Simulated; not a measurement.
# The cost of calculations on Ca4Ti3O10

The system is a slab of composition Ca4Ti3O10. A run at the HSE06 level (17 atoms, 6×6×1 k mesh) needed 2.2 min, on 4 threads of an Intel Xeon Platinum 8488C (Sapphire Rapids).

Cell: 17 atoms, edges of 3.841, 3.841 and 25.524 Å, angles of 90°. Single points with fields on a grid, run with an electronic-structure code. Settings: plane waves to 420 eV with PAW (an earlier set); no spin polarisation. Hardware for each run: 4 threads of an Intel Xeon Platinum 8488C (Sapphire Rapids).
- PBEsol (12×12×1 mesh; also forces): 34 s; gap 1.87 eV, largest force 0.008 eV/Å
- HSE06 (6×6×1 mesh): 2.2 min; gap 3.46 eV

No ratio is drawn from the two times, since the runs differ in settings.

The HSE06 run was launched with `dft run input.yaml --threads 4 --pin off --max-ram 10240MiB --backend cpu --events-out ev --progress --plain --runs-dir out`.

Each time is the wall time of a single run on a shared host, where other jobs can slow it. The program was a development build of December 2026, and later builds may differ in speed. Gaps lie between the cell's highest filled and lowest empty level on the k mesh. The results hold for the settings shown, and need not be converged.
